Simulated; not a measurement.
# What LDA and CCSD(T) cost for GeSiNH6F

GeSiNH6F (SMILES N[SiH](F)[GeH3]) has 10 atoms, and is taken here as neutral and with spin multiplicity 1. A run at the CCSD(T)/def2-TZVPP level (236 basis functions) finished in 2.0 min, on 4 threads of an Arm Neoverse V2.

Neighbour distances include: Ge–Si 2.38 Å, Si–F 1.61 Å, Si–N 1.70 Å, Ge–H 1.54 Å. Single points, computed with an electronic-structure code. Hardware for each run: 4 threads of an Arm Neoverse V2.

| Method | Basis | Energy (hartree) | Correlation energy (hartree) | HOMO–LUMO gap (eV) | Dipole (D) | Wall time | Notes |
| --- | --- | --- | --- | --- | --- | --- | --- |
| LDA | def2-TZVPP (236 functions) | −2519.43278 | – | 5.92 | – | 1.0 s |  |
| revPBE-D4 | def2-TZVPP (236 functions) | −2524.61786 | – | 5.96 | – | 1.6 s |  |
| B97M-V | def2-TZVPP (236 functions) | −2524.37220 | – | 6.44 | – | 7.0 s |  |
| r²SCAN-D4 | def2-TZVPP (236 functions) | −2524.77155 | – | 6.56 | 1.97 | 3.7 s | also forces |
| HSE06-D4 | def2-TZVPP (236 functions) | −2524.32235 | – | 7.31 | – | 2.7 s |  |
| PBE0-D4 | def2-TZVPP (236 functions) | −2524.33630 | – | 8.08 | – | 2.5 s |  |
| ωB97X-V | def2-TZVPP (236 functions) | −2524.59072 | – | 12.38 | – | 6.5 s |  |
| B2PLYP | def2-TZVPP (236 functions) | −2524.28941 | – | – | – | 4.2 s | 16 frozen orbitals |
| MP2 | def2-QZVPP (453 functions) | −2523.08881 | −1.16530 | – | – | 17 s | 16 frozen orbitals |
| RPA@PBE | def2-TZVPP (236 functions) | −2523.17022 | −1.37479 | – | – | 4.0 s | 16 frozen orbitals |
| CCSD(T) | def2-TZVPP (236 functions) | −2522.77759 | −0.91351 | – | – | 2.0 min | 16 frozen orbitals |

With matching settings and hardware, B2PLYP/def2-TZVPP took about 4.2 times as long as LDA/def2-TZVPP, RPA@PBE/def2-TZVPP about 4.0 times and CCSD(T)/def2-TZVPP about 120 times. No ratio to LDA/def2-TZVPP is drawn for r²SCAN-D4/def2-TZVPP or MP2/def2-QZVPP, since the runs differ in settings.

The CCSD(T)/def2-TZVPP run was launched with `dft run in.yaml --threads 4 --pin off --events-out ev --progress --plain --max-ram 10444MiB`.

Times are wall-clock times, each measured once on a shared host, where other jobs can slow it. The times of the program are those of a development build of December 2026. Unless noted, its times include a search for a lower state from other starts. Results belong to these settings; their convergence is not shown here.
